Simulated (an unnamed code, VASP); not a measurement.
The cost of calculations on CsCuF4

The system is a crystal of composition CsCuF4. A relaxation of cell and atoms at the r²SCAN+rVV10 level (6 atoms, 6×6×6 k mesh) finished in 8.6 min in the unnamed code, on 2 threads of an Intel Xeon at 2.7 GHz.

Starting cell: 6 atoms, space group I-4m2, edges of 5.938 Å, angles of 106.3°, 106.3° and 116.1°, 26.59 Å³ per atom. Relaxation of cell and atoms, run with the unnamed code. Settings: plane waves to 500 eV with PAW; a 6×6×6 k mesh; no spin polarisation. r²SCAN+rVV10 took 8.6 min on 2 threads of an Intel Xeon at 2.7 GHz. Result: relaxed volume 20.53 Å³/atom, gap 1.98 eV.

The cell is the same as at the start above. Single point with forces and stress, computed with VASP 6.6.1. Settings: plane waves to 600 eV with PAW (Cs_sv, Cu, F); a 6×6×6 k mesh; no spin polarisation; PBEsol with 1 MPI rank on an Intel Xeon Platinum 8375C (Ice Lake). Result: gap 1.65 eV, pressure 0.3 GPa, largest force 0.205 eV/Å.

The r²SCAN+rVV10 run was launched with:
    dft run input.yaml --threads 2 --pin off --max-ram 2211MiB --backend cpu --events-out ev --progress --plain --runs-dir out

Each time is the wall time of a single run on a host shared with other jobs, which makes it rough. The times of the unnamed code are those of a development build of December 2026. Gaps are read on the k mesh, which can miss the band edges. Results belong to these settings; their convergence is not shown here.
